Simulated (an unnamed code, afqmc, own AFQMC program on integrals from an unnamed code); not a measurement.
Mg2 at 15 levels of theory: results, times and hardware

Mg2 has 2 atoms, and is taken here as neutral and with spin multiplicity 3, which need not be its ground state. A run at the full CI/aug-cc-pVTZ level (100 basis functions) needed 61 s in the unnamed code, on 1 thread of an AMD EPYC 9B45 (Zen 5).

Neighbour distances: Mg–Mg 2.71 Å. Single points, computed with the unnamed code. Hardware for each run: 1 thread of an AMD EPYC 9B45 (Zen 5).

Method           Basis                        Energy (hartree)  Correlation energy (hartree)  Wall time  Notes
PBE              aug-cc-pVTZ (100 functions)  −399.84925        –                             3.2 s      unrestricted
B97M-V           aug-cc-pVTZ (100 functions)  −400.00243        –                             11 s       unrestricted
r²SCAN           aug-cc-pVTZ (100 functions)  −400.04035        –                             7.0 s      unrestricted; also forces
HF               aug-cc-pVTZ (100 functions)  −399.18082        –                             2.7 s      unrestricted
B3LYP            aug-cc-pVTZ (100 functions)  −400.13158        –                             5.5 s      unrestricted
PBE0             aug-cc-pVTZ (100 functions)  −399.88498        –                             5.0 s      unrestricted; also forces
ωB97M-V          aug-cc-pVTZ (100 functions)  −400.05674        –                             14 s       unrestricted; also forces
PBE-QIDH         aug-cc-pVTZ (100 functions)  −399.69355        –                             8.0 s      10 frozen orbitals; unrestricted
MP2              aug-cc-pVDZ (54 functions)   −399.19850        −0.02860                      1.1 s      10 frozen orbitals; unrestricted
RPA@PBE          aug-cc-pVTZ (100 functions)  −399.29370        −0.13115                      5.5 s      10 frozen orbitals; unrestricted
SC-NEVPT2(4,10)  6-31G* (38 functions)        −399.19294        –                             4.2 s      frozen core; restricted open-shell
CCSD             pcseg-2 (38 functions)       −399.23215        −0.07666                      0.45 s     no frozen orbitals; restricted open-shell
CCSDTQ           STO-3G (18 functions)        −393.93963        −0.03797                      20 s       10 frozen orbitals; unrestricted; also forces
full CI          aug-cc-pVTZ (100 functions)  −399.23754        –                             61 s       10 frozen orbitals; restricted open-shell

No ratio to PBE/aug-cc-pVTZ is drawn for the higher levels, because of different settings or searches for a lower state. ⟨S²⟩ of the unrestricted determinant reaches 2.15, against 2.00 for a pure spin state.

Another geometry was used too. Neighbour distances: Mg–Mg 2.77 Å. Single point, computed with afqmc (an in-house AFQMC program). Settings: cc-pVDZ (36 functions); unrestricted; 4 correlated electrons; integrals made beforehand. AFQMC/CISD (phaseless, with the CISD trial state; statistical error 0.13 millihartree) result: energy −399.21884 hartree.

The full CI/aug-cc-pVTZ run was launched with:
    dft run in.yaml --threads 1 --pin off --events-out ev --progress --plain --max-ram 2393MiB

Each time is the wall time of a single run on a host shared with other jobs, which makes it rough. The unnamed code was a development build of December 2026, and later builds may differ in speed. Unless noted, its times include a search for a lower state from other starts. Results belong to these settings; their convergence is not shown here.
